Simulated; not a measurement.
# What PBE and HSE06 cost for SrZrO3

The system is a crystal of composition SrZrO3. A run at the HSE06 level (5 atoms, 4×4×4 k mesh) needed 2.2 min, on 4 threads of an Intel Xeon at 2.5 GHz (Skylake/Cascade Lake).

Cell: 5 atoms, space group P4mm, edges of 4.137, 4.137 and 4.184 Å, angles of 90°, 14.32 Å³ per atom. Single points with forces and stress, run with an electronic-structure code. Settings: no spin polarisation.
- PBE (plane waves to 420 eV with PAW; 4×4×4 mesh): 1.2 s on 4 threads of an Arm Neoverse V1; gap 3.39 eV, pressure 2.8 GPa, largest force 0.077 eV/Å
- r²SCAN (plane waves to 500 eV with PAW; 6×6×6 mesh; also bands on a path): 13 s on 4 threads of an Intel Xeon at 2.5 GHz (Skylake/Cascade Lake); gap 3.93 eV, pressure 0.0 GPa, largest force 0.001 eV/Å
- HSE06 (plane waves to 420 eV with PAW; 4×4×4 mesh; also bands on a path): 2.2 min on 4 threads of an Intel Xeon at 2.5 GHz (Skylake/Cascade Lake); gap 4.90 eV, pressure −1.2 GPa, largest force 0.077 eV/Å
- PBE0 (plane waves to 420 eV with PAW; 4×4×4 mesh; also bands on a path): 3.0 min on 4 threads of an Intel Xeon at 2.5 GHz (Skylake/Cascade Lake); gap 5.66 eV, pressure −1.2 GPa, largest force 0.074 eV/Å

No ratio to PBE is drawn for r²SCAN, HSE06 or PBE0, since the runs differ in hardware and settings. The gap is 1.51 eV wider with HSE06 than with PBE.

Starting cell: 5 atoms, space group P4mm, edges of 4.156, 4.156 and 4.233 Å, angles of 90°, 14.63 Å³ per atom. Relaxations of cell and atoms, run with an electronic-structure code. Settings: a 6×6×6 k mesh; no spin polarisation. Hardware for each run: 4 threads of an Intel Xeon at 2.5 GHz (Skylake/Cascade Lake).
- PBEsol (plane waves to 420 eV with PAW): 47 s; relaxed volume 14.17 Å³/atom, gap 3.35 eV
- r²SCAN (plane waves to 500 eV with PAW): 66 s; relaxed volume 14.32 Å³/atom, gap 3.93 eV

No cost ratio is given, since the runs differ in settings.

The HSE06 run was launched with `dft run input.yaml --threads 4 --pin off --max-ram 6451MiB --backend cpu --events-out ev --progress --plain --runs-dir out`.

Times are wall-clock times, each measured once on a host shared with other jobs, which makes it rough. The program was a development build of December 2026, and later builds may differ in speed. Gaps are read on the k mesh, which can miss the band edges. Results belong to these settings; their convergence is not shown here.
